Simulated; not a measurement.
# AlSi16C16: results and run times by method

The system is a supercell of composition AlSi16C16 with a charge of +1 per cell. A run at the HSE06 level (33 atoms, 1×1×1 shifted k mesh) needed 9.2 s, on 8 threads of an Intel Xeon Platinum 8488C (Sapphire Rapids). Every run below took under ten seconds.

Cell: 33 atoms, edges of 6.188, 6.188 and 10.129 Å, angles of 90°, 90° and 120°, 10.18 Å³ per atom. Single points with forces, run with an electronic-structure code. Settings: no spin polarisation. Hardware for each run: 8 threads of an Intel Xeon Platinum 8488C (Sapphire Rapids).

| Method | Basis | k mesh | Gap (eV) | Largest force (eV/Å) | Wall time |
| --- | --- | --- | --- | --- | --- |
| LDA | PAW (an earlier set), 420 eV | 1×1×1 shifted | 0.82 | 0.153 | 1.2 s |
| PBE | PAW (an earlier set), 420 eV | 2×2×2 shifted | none | 0.887 | 2.2 s |
| r²SCAN | PAW (an earlier set), 500 eV | 1×1×1 shifted | 0.92 | 0.276 | 2.0 s |
| HSE06 | PAW (an earlier set), 420 eV | 1×1×1 shifted | – | 0.178 | 9.2 s |

On like hardware and at like settings, HSE06 took about 7.9 times as long as LDA. No ratio to LDA is drawn for r²SCAN, since the runs differ in settings. At one k point in this cell, the results of HSE06 may be off.

The HSE06 run was launched with `dft run input.yaml --threads 8 --pin off --max-ram 18841MiB --backend cpu --events-out ev --progress --plain --runs-dir out`.

Times are wall-clock times, each measured once on a host shared with other jobs, which makes it rough. The program was a development build of December 2026, and later builds may differ in speed. Gaps lie between the cell's highest filled and lowest empty level on the k mesh. The 1×1×1 and 2×2×2 meshes are coarse, and a denser one would cost more. Results belong to these settings; their convergence is not shown here.
